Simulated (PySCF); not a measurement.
# How long does PBE0 take for C6H4N2O?

C6H4N2O (SMILES N#Cc1ccn(C=O)c1) has 13 atoms, and is taken here as neutral and with spin multiplicity 1. An NMR calculation at the PBE0/pcSseg-1 level (173 basis functions) needed 21 s in PySCF, on 1 thread of an Arm Neoverse V1. Every run below took under a minute.

Neighbour distances: C–O 1.20 Å, C–N 1.15 to 1.38 Å, C–C 1.35 to 1.43 Å, C–H 1.07 to 1.10 Å. NMR calculations with field gradients, computed with PySCF 2.14.0 (with in-house routines). Settings: density fitting.

| Method | Basis | Mean C shielding (ppm) | Mean H shielding (ppm) | HOMO–LUMO gap (eV) | Wall time | Hardware | Notes |
| --- | --- | --- | --- | --- | --- | --- | --- |
| LC-ωPBE | pcseg-1 (146 functions) | 70.2 | 24.23 | 10.34 | 31 s | 1 thread, Arm Neoverse V2 | also fields on a grid |
| PBE0 | pcSseg-1 (173 functions) | 58.9 | 24.07 | 5.56 | 21 s | 1 thread, Arm Neoverse V1 |  |

No cost ratio is given, since the runs differ in hardware and settings.

Each time is the wall time of a single run on a host shared with other jobs, which makes it rough. Results belong to these settings; their convergence is not shown here.
